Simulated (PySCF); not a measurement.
# The cost of calculations on C6H9N3

C6H9N3 (SMILES CCc1ncc(C)nn1) has 18 atoms, and is taken here as neutral and with spin multiplicity 1. An NMR calculation at the PBE0/pcSseg-1 level (198 basis functions) finished in 27 s in PySCF, on 1 thread of an Arm Neoverse V1. Every run below took under a minute.

Neighbour distances: N–N 1.30 Å, C–N 1.31 to 1.34 Å, C–C 1.40 to 1.53 Å, C–H 1.08 to 1.09 Å. NMR calculations, run with PySCF 2.14.0 (with in-house routines). Settings: density fitting. Each run used 1 thread of an Arm Neoverse V1.

| Method | Basis | Mean C shielding (ppm) | Mean H shielding (ppm) | HOMO–LUMO gap (eV) | Wall time |
| --- | --- | --- | --- | --- | --- |
| BLYP | IGLO-II (252 functions) | 86.4 | 29.22 | 2.33 | 53 s |
| PBE0 | pcSseg-1 (198 functions) | 92.2 | 28.58 | 4.80 | 27 s |

No cost ratio is given, since the runs differ in settings.

Times are wall-clock times, each measured once on a shared host, where other jobs can slow it. The results hold for the settings shown, and need not be converged.
